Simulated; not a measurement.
# CH3Cl3Ti: results and run times by method

CH3Cl3Ti has 8 atoms, and is taken here as neutral and with spin multiplicity 1. A run at the r²SCAN-D4/def2-SVP level (114 basis functions) took 3.6 s, on 2 threads of an Arm Neoverse V2.

Neighbour distances: Ti–Cl 2.43 Å, Ti–C 2.61 Å, C–Cl 1.81 Å, Ti–H 1.64 Å. Single points, computed with an electronic-structure code. Each one ran with 2 threads of an Arm Neoverse V2.

| Method | Basis | Energy (hartree) | HOMO–LUMO gap (eV) | Wall time | Notes |
| --- | --- | --- | --- | --- | --- |
| r²SCAN-D4 | def2-SVP (114 functions) | −2269.09284 | 1.71 | 3.6 s | no search from other starts |
| HF | STO-3G (53 functions) | −2242.58331 | – | 0.90 s |  |

No ratio is drawn from the two times, since the runs differ in settings.

The r²SCAN-D4/def2-SVP run was launched with `dft run input.yaml --threads 2 --pin off --max-ram 5220MiB --events-out events.jsonl --progress --plain --runs-dir runs`.

Times are wall-clock times, each measured once on a shared host, where other jobs can slow it. The program was a development build of December 2026, and later builds may differ in speed. Unless noted, its times include a search for a lower state from other starts. The results hold for the settings shown, and need not be converged.
